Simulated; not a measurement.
# The cost of calculations on CdZn2S3

The system is a crystal of composition CdZn2S3. A run at the r²SCAN level (6 atoms, 10×10×10 k mesh) finished in 27 s, on 4 threads of an Arm Neoverse V1, building on an earlier run. Every run below took under ten minutes.

Cell: 6 atoms, space group I-4m2, edges of 8.925 Å, angles of 154.5°, 154.5° and 36.4°, 21.98 Å³ per atom. Single points, run with an electronic-structure code. Settings: no spin polarisation.

| Method | Basis | k mesh | Gap (eV) | Pressure (GPa) | Largest force (eV/Å) | Wall time | Hardware | Notes |
| --- | --- | --- | --- | --- | --- | --- | --- | --- |
| PBE | PAW, 420 eV | 6×6×6 | 1.54 | 0.0 | 0.003 | 3.8 s | 4 threads, Arm Neoverse V1 | also forces and stress |
| PBEsol | PAW, 420 eV | 10×10×10 | 1.40 | −3.2 | 0.018 | 6.4 min | 1 thread, Arm Neoverse V2 | also forces, stress, bands on a path, DOS, Bader charges, populations and fields on a grid |
| r²SCAN | PAW, 500 eV | 10×10×10 | 2.03 | – | – | 27 s | 4 threads, Arm Neoverse V1 | started from an earlier run; also analysis of states |

No ratio to PBE is drawn for r²SCAN, since the runs differ in settings.

The r²SCAN run was launched with `dft run input.yaml --threads 4 --pin off --max-ram 8192MiB --backend cpu --events-out ev --progress --plain --runs-dir out`.

Times are wall-clock times, each measured once on a host shared with other jobs, which makes it rough. The program was a development build of December 2026, and later builds may differ in speed. Gaps are read on the k mesh, which can miss the band edges. The results hold for the settings shown, and need not be converged.
